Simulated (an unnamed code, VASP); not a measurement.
# The cost of calculations on MoS

The system is a crystal of composition MoS. A run at the HSE06 level (2 atoms, 6×6×6 k mesh) took 81 s in the unnamed code, on 1 thread of an Intel Xeon Platinum 8375C (Ice Lake).

Cell: 2 atoms, space group F-43m, edges of 3.730 Å, angles of 60°, 18.35 Å³ per atom. Single points with forces and stress, computed with the unnamed code. Hardware for each run: 1 thread of an Intel Xeon Platinum 8375C (Ice Lake).

| Method | Basis | k mesh | Gap (eV) | Pressure (GPa) | Net moment (μB) | Wall time | Notes |
| --- | --- | --- | --- | --- | --- | --- | --- |
| PBEsol+U | PAW, 420 eV | 14×14×14 | none | 20.4 | 2.64 | 2.1 min | U = 5 eV on Mo; spin-polarised; also populations |
| r²SCAN | PAW, 500 eV | 14×14×14 | none | 3.2 | – | 9.9 s | no spin polarisation |
| HSE06 | PAW, 420 eV | 6×6×6 | none | 5.6 | 1.40 | 81 s | spin-polarised; also populations |

No ratio to PBEsol+U is drawn for r²SCAN or HSE06, since the runs differ in settings.

Starting cell: 2 atoms, space group F-43m, edges of 3.629 Å, angles of 60°, 16.90 Å³ per atom. Relaxations of cell and atoms, computed with VASP 6.6.1. Settings: a 6×6×6 k mesh.

| Method | Basis | Relaxed volume (Å³/atom) | Gap (eV) | Net moment (μB) | Notes |
| --- | --- | --- | --- | --- | --- |
| PBE | PAW (Mo_sv, S), 500 eV | 19.02 | none | – | no spin polarisation |
| r²SCAN+U | PAW (Mo_sv, S), 550 eV | 25.83 | none | 4.00 | U = 4.38 eV on Mo; spin-polarised; also populations |

r²SCAN+U includes a first relaxation with PBE.

The HSE06 run was launched with `dft run input.yaml --threads 1 --pin off --max-ram 2560MiB --backend cpu --events-out ev --progress --plain --runs-dir out`.

Each time is the wall time of a single run on a shared host, where other jobs can slow it. The unnamed code was a development build of December 2026, and later builds may differ in speed. With spin, its times can include a search for a lower state. Some runs may not have reached the lowest state. The results hold for the settings shown, and need not be converged.
